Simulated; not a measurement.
# What HF and r²SCAN cost for C5H9FSi2

C5H9FSi2 (SMILES C#CC=C[SiH2]C[SiH2]F) has 17 atoms, and is taken here as neutral and with spin multiplicity 1. A run at the r²SCAN-D4/def2-SVP level (165 basis functions) needed 2.4 s, on 4 threads of an Arm Neoverse V1. Every run below took under ten seconds.

Neighbour distances include: Si–F 1.61 Å, Si–C 1.89 to 1.91 Å, C–C 1.20 to 1.41 Å, Si–H 1.46 to 1.47 Å. Single points, computed with an electronic-structure code. Each one ran with 4 threads of an Arm Neoverse V1.

| Method | Basis | Energy (hartree) | Wall time | Notes |
| --- | --- | --- | --- | --- |
| r²SCAN-D4 | def2-SVP (165 functions) | −874.12936 | 2.4 s | no search from other starts |
| HF | STO-3G (57 functions) | −861.43839 | 0.26 s |  |

No ratio is drawn from the two times, since the runs differ in settings.

The r²SCAN-D4/def2-SVP run was launched with `dft run input.yaml --threads 4 --pin off --max-ram 7830MiB --events-out events.jsonl --progress --plain --runs-dir runs`.

Times are wall-clock times, each measured once on a shared host, where other jobs can slow it. The program was a development build of December 2026, and later builds may differ in speed. Unless noted, its times include a search for a lower state from other starts. Results belong to these settings; their convergence is not shown here.
